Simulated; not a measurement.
# Timings for C3H10SeSi: PBE, CCSD(T) and more

C3H10SeSi has 15 atoms, and is taken here as neutral and with spin multiplicity 1. A run at the CCSD(T)/def2-TZVPP level (323 basis functions) needed 16 s, on one NVIDIA H100 GPU and 5 threads of an AMD EPYC 7R13 (Zen 3).

Neighbour distances: Si–Se 2.30 Å, Si–C 1.87 Å, Se–H 1.47 Å, C–H 1.09 Å. The geometry need not be a minimum. Single points, computed with an electronic-structure code. Hardware for each run: one NVIDIA H100 GPU and 5 threads of an AMD EPYC 7R13 (Zen 3).

| Method | Basis | Energy (hartree) | Correlation energy (hartree) | HOMO–LUMO gap (eV) | Wall time | Notes |
| --- | --- | --- | --- | --- | --- | --- |
| LDA | def2-TZVPP (323 functions) | −2805.76451 | – | – | 5.5 s |  |
| PBE-D4 | def2-TZVPP (323 functions) | −2810.83235 | – | – | 6.0 s |  |
| B97M-V | def2-TZVPP (323 functions) | −2811.00567 | – | – | 9.0 s |  |
| r²SCAN-D4 | def2-TZVPP (323 functions) | −2811.40193 | – | – | 9.1 s |  |
| B3LYP-D4 | def2-TZVPP (323 functions) | −2811.59800 | – | – | 8.0 s |  |
| PBE0-D4 | def2-TZVPP (323 functions) | −2810.96596 | – | 6.93 | 8.0 s |  |
| ωB97M-V | def2-TZVPP (323 functions) | −2811.27466 | – | – | 8.0 s |  |
| PBE-QIDH | def2-TZVPP (323 functions) | −2810.54037 | – | – | 8.5 s | 17 frozen orbitals |
| MP2 | def2-QZVPP (630 functions) | −2809.67692 | −1.28620 | – | 13 s | 17 frozen orbitals |
| RPA@PBE | def2-TZVPP (323 functions) | −2809.83824 | −1.56922 | – | 9.0 s | 17 frozen orbitals |
| CCSD(T) | def2-TZVPP (323 functions) | −2809.36349 | −1.03478 | – | 16 s | 17 frozen orbitals |

No ratio to PBE-D4/def2-TZVPP is drawn for the higher levels, because of different settings or a GPU on a shared host. A busy host probably lengthened several of these runs.

The CCSD(T)/def2-TZVPP run was launched with `dft run in.yaml --threads 5 --pin off --events-out ev --progress --plain --max-ram 66560MiB --backend cuda --devices 0, --max-vram 37GiB`.

Times are wall-clock times, each measured once on a host shared with other jobs, which makes it rough. Other jobs may have used the GPU too. The program was a development build of December 2026, and later builds may differ in speed. Unless noted, its times include a search for a lower state from other starts. The results hold for the settings shown, and need not be converged.
